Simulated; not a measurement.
# What PBE and r²SCAN cost for CmF3

The system is a crystal of composition CmF3. A run at the r²SCAN level (8 atoms, 4×4×6 k mesh) took 15 s, on 4 threads of an Arm Neoverse V2.

Cell: 8 atoms, space group P6_3/m, edges of 6.181, 6.181 and 3.792 Å, angles of 90°, 90° and 120°, 15.69 Å³ per atom. Single points with forces and stress, computed with an electronic-structure code. Settings: a 4×4×6 k mesh. Hardware for each run: 4 threads of an Arm Neoverse V2.

| Method | Basis | Gap (eV) | Pressure (GPa) | Largest force (eV/Å) | Net moment (μB) | Wall time | Notes |
| --- | --- | --- | --- | --- | --- | --- | --- |
| PBE | PAW, 420 eV | none | −3.2 | 0.119 | – | 3.5 s | no spin polarisation |
| r²SCAN | PAW, 500 eV | 4.71 | −2.8 | 0.116 | 14.00 | 15 s | spin-polarised; also populations and fields on a grid |

No cost ratio is given, since the runs differ in settings.

The r²SCAN run was launched with `dft run input.yaml --threads 4 --pin off --max-ram 6144MiB --backend cpu --events-out ev --progress --plain --runs-dir out`.

Times are wall-clock times, each measured once on a shared host, where other jobs can slow it. The times of the program are those of a development build of December 2026. With spin, its times can include a search for a lower state. Gaps are read on the k mesh, which can miss the band edges. Some runs may not have reached the lowest state. The results hold for the settings shown, and need not be converged.
